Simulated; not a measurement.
Timings for CH8SeSi2: PBEsol and CAM-B3LYP

CH8SeSi2 has 12 atoms, and is taken here with a charge of +1 and with spin multiplicity 2. A run at the CAM-B3LYP-D3(BJ)-ATM/ANO-RCC-VTZP level (253 basis functions) took 8.0 s, on 4 threads of an AMD EPYC 9R45 (Zen 5). Every run below took under ten seconds.

Neighbour distances include: C–Se 1.96 Å, Si–Si 2.34 Å, Si–C 1.88 Å, Se–H 1.47 Å. Single points, computed with an electronic-structure code. Each one ran with 4 threads of an AMD EPYC 9R45 (Zen 5).

Method                Basis                         Energy (hartree)  Wall time  Notes
PBEsol-D3(BJ)         def2-TZVPP (275 functions)    −3019.55130       5.5 s      unrestricted; also forces
CAM-B3LYP-D3(BJ)-ATM  ANO-RCC-VTZP (253 functions)  −3052.88109       8.0 s      restricted open-shell

No cost ratio is given, since the runs differ in settings.

The CAM-B3LYP-D3(BJ)-ATM/ANO-RCC-VTZP run was launched with:
    dft run in.yaml --threads 4 --pin off --events-out ev --progress --plain --max-ram 10444MiB

Each time is the wall time of a single run on a host shared with other jobs, which makes it rough. The program was a development build of December 2026, and later builds may differ in speed. Unless noted, its times include a search for a lower state from other starts. Results belong to these settings; their convergence is not shown here.
